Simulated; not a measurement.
# Timings for C3H4Cl: HF and r²SCAN

C3H4Cl (SMILES C=C([CH2-])Cl) has 8 atoms, and is taken here with a charge of −1 and with spin multiplicity 1. A run at the r²SCAN-D4/def2-SVPD level (119 basis functions) finished in 2.9 s, on 2 threads of an Intel Xeon at 2.5 GHz (Skylake/Cascade Lake). Every run below took under ten seconds.

Neighbour distances: C–Cl 1.79 Å, C–C 1.37 Å, C–H 1.08 Å. Single points, computed with an electronic-structure code. Each run used 2 threads of an Intel Xeon at 2.5 GHz (Skylake/Cascade Lake).
- r²SCAN-D4 (def2-SVPD, 119 functions; no search from other starts): 2.9 s; energy −576.56862 hartree
- HF (STO-3G, 28 functions): 0.37 s; energy −568.87740 hartree

No ratio is drawn from the two times, since the runs differ in settings.

The r²SCAN-D4/def2-SVPD run was launched with `dft run input.yaml --threads 2 --pin off --max-ram 4350MiB --events-out events.jsonl --progress --plain --runs-dir runs`.

Each time is the wall time of a single run on a host shared with other jobs, which makes it rough. The program was a development build of December 2026, and later builds may differ in speed. Unless noted, its times include a search for a lower state from other starts. The results hold for the settings shown, and need not be converged.
